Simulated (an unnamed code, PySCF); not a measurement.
# The cost of calculations on C5H6FN

C5H6FN (SMILES CCC(F)=CC#N) has 13 atoms, and is taken here as neutral and with spin multiplicity 1. A run at the CCSD(T)/def2-SVP level (128 basis functions) finished in 17 s in the unnamed code, on 2 threads of an Intel Xeon Platinum 8375C (Ice Lake).

Neighbour distances: C–F 1.34 Å, C–N 1.16 Å, C–C 1.35 to 1.53 Å, C–H 1.09 to 1.11 Å. Single points, computed with the unnamed code. Each run used 2 threads of an Intel Xeon Platinum 8375C (Ice Lake).

| Method | Basis | Energy (hartree) | Correlation energy (hartree) | Wall time | Notes |
| --- | --- | --- | --- | --- | --- |
| MP2 | def2-TZVPP (301 functions) | −348.07391 | −1.24331 | 9.3 s | 7 frozen orbitals |
| CCSD(T) | def2-SVP (128 functions) | −347.51644 | −1.08909 | 17 s | 7 frozen orbitals |

No ratio is drawn from the two times, since the runs differ in settings.

Another geometry was used too. Neighbour distances: C–F 1.34 Å, C–N 1.15 Å, C–C 1.34 to 1.53 Å, C–H 1.08 to 1.09 Å. TDDFT calculation with polarisability and fields on a grid, computed with PySCF 2.14.0 (with in-house routines). Settings: def2-SVPD (191 functions); density fitting; WP04 (6 singlets). Result: lowest singlet excitation 6.09 eV, HOMO–LUMO gap 5.55 eV.

Another geometry was used too. Neighbour distances: C–F 1.35 Å, C–N 1.15 Å, C–C 1.33 to 1.52 Å, C–H 1.08 to 1.10 Å. Single point, computed with the unnamed code. Settings: def2-SVP (128 functions); no search from other starts. r²SCAN-D4 took 1.6 s on 2 threads of an Intel Xeon Platinum 8375C (Ice Lake). Result: energy −348.24947 hartree.

The CCSD(T)/def2-SVP run was launched with `dft run input.yaml --threads 2 --pin off --max-ram 4350MiB --events-out events.jsonl --progress --plain --runs-dir runs`.

Times are wall-clock times, each measured once on a host shared with other jobs, which makes it rough. The times of the unnamed code are those of a development build of December 2026. Unless noted, its times include a search for a lower state from other starts. The results hold for the settings shown, and need not be converged.
